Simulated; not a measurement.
# What PBE and CCSD(T) cost for Si3H7OCl

Si3H7OCl has 12 atoms, and is taken here as neutral and with spin multiplicity 1. A run at the CCSD(T)/def2-TZVPP level (297 basis functions) took 8.0 s, on one NVIDIA H100 GPU and 4 threads of an AMD EPYC 7R13 (Zen 3). Every run below took under a minute.

Neighbour distances include: Si–Cl 2.08 Å, Si–Si 2.34 to 2.35 Å, Si–O 1.65 Å, Si–H 1.49 Å. The geometry need not be a minimum. Single points, computed with an electronic-structure code.

| Method | Basis | Energy (hartree) | Correlation energy (hartree) | HOMO–LUMO gap (eV) | Wall time | Hardware | Notes |
| --- | --- | --- | --- | --- | --- | --- | --- |
| LDA | def2-TZVPP (297 functions) | −1402.72438 | – | – | 1.4 s | 4 threads, AMD EPYC 7R13 (Zen 3) |  |
| PBE-D4 | def2-TZVPP (297 functions) | −1407.56420 | – | – | 2.3 s | 4 threads, AMD EPYC 7R13 (Zen 3) |  |
| B97M-V | def2-TZVPP (297 functions) | −1407.91979 | – | – | 8.5 s | 4 threads, AMD EPYC 7R13 (Zen 3) |  |
| r²SCAN-D4 | def2-TZVPP (297 functions) | −1408.13711 | – | – | 4.1 s | 4 threads, AMD EPYC 7R13 (Zen 3) |  |
| B3LYP-D4 | def2-TZVPP (297 functions) | −1408.38429 | – | – | 4.0 s | 4 threads, AMD EPYC 7R13 (Zen 3) |  |
| PBE0-D4 | def2-TZVPP (297 functions) | −1407.69111 | – | 6.72 | 4.4 s | 4 threads, AMD EPYC 7R13 (Zen 3) |  |
| ωB97M-V | def2-TZVPP (297 functions) | −1408.15574 | – | – | 10 s | 4 threads, AMD EPYC 7R13 (Zen 3) |  |
| B2PLYP | def2-TZVPP (297 functions) | −1407.73410 | – | – | 6.0 s | 4 threads, AMD EPYC 7R13 (Zen 3) | 21 frozen orbitals |
| MP2 | def2-QZVPP (547 functions) | −1406.32708 | −0.86981 | – | 6.5 s | 1 × NVIDIA H100 + 4 threads, AMD EPYC 7R13 (Zen 3) | 21 frozen orbitals |
| RPA@PBE | def2-TZVPP (297 functions) | −1406.74875 | −1.41159 | – | 5.5 s | 4 threads, AMD EPYC 7R13 (Zen 3) | 21 frozen orbitals |
| CCSD(T) | def2-TZVPP (297 functions) | −1406.32067 | −0.90678 | – | 8.0 s | 1 × NVIDIA H100 + 4 threads, AMD EPYC 7R13 (Zen 3) | 21 frozen orbitals |

With matching settings and hardware, ωB97M-V/def2-TZVPP took about 4.3 times as long as PBE-D4/def2-TZVPP, B2PLYP/def2-TZVPP about 2.6 times and RPA@PBE/def2-TZVPP about 2.4 times. No ratio to PBE-D4/def2-TZVPP is drawn for MP2/def2-QZVPP or CCSD(T)/def2-TZVPP, since the runs differ in hardware or settings.

Neighbour distances at the start include: Si–Cl 2.08 Å, Si–Si 2.34 to 2.35 Å, Si–O 1.65 Å, Si–H 1.48 to 1.49 Å. Geometry optimisation, run with an electronic-structure code. Settings: def2-TZVP (221 functions). PBE0-D4 took 13 s on one NVIDIA H100 GPU and 4 threads of an AMD EPYC 7R13 (Zen 3). Result: energy −1407.68842 hartree, dipole 1.31 D.

The CCSD(T)/def2-TZVPP run was launched with `dft run in.yaml --threads 4 --pin off --events-out ev --progress --plain --max-ram 66560MiB --backend cuda --devices 0, --max-vram 37GiB`.

Times are wall-clock times, each measured once on a host shared with other jobs, which makes it rough. Other jobs may have used the GPU too. The times of the program are those of a development build of December 2026. Unless noted, its times include a search for a lower state from other starts. The results hold for the settings shown, and need not be converged.
